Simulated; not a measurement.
# Timings for La2H3: PBE and r²SCAN

The system is a crystal of composition La2H3. A run at the r²SCAN level (5 atoms, 12×12×6 k mesh) finished in 87 s, on 1 thread of an Arm Neoverse V1.

Cell: 5 atoms, space group P-3m1, edges of 3.837, 3.837 and 6.431 Å, angles of 90°, 90° and 120°, 16.40 Å³ per atom. Single points with forces and stress, run with an electronic-structure code. Settings: no spin polarisation. Hardware for each run: 1 thread of an Arm Neoverse V1.
- PBE (plane waves to 420 eV with PAW; 6×6×4 mesh): 2.6 s; no gap, pressure 0.1 GPa, largest force 0.011 eV/Å
- r²SCAN (plane waves to 500 eV with PAW; 12×12×6 mesh; also bands on a path, DOS, Bader charges, populations and fields on a grid): 87 s; no gap, pressure 0.1 GPa, largest force 0.026 eV/Å

No cost ratio is given, since the runs differ in settings.

The r²SCAN run was launched with `dft run input.yaml --threads 1 --pin off --max-ram 3072MiB --backend cpu --events-out ev --progress --plain --runs-dir out`.

Each time is the wall time of a single run on a shared host, where other jobs can slow it. The program was a development build of December 2026, and later builds may differ in speed. Results belong to these settings; their convergence is not shown here.
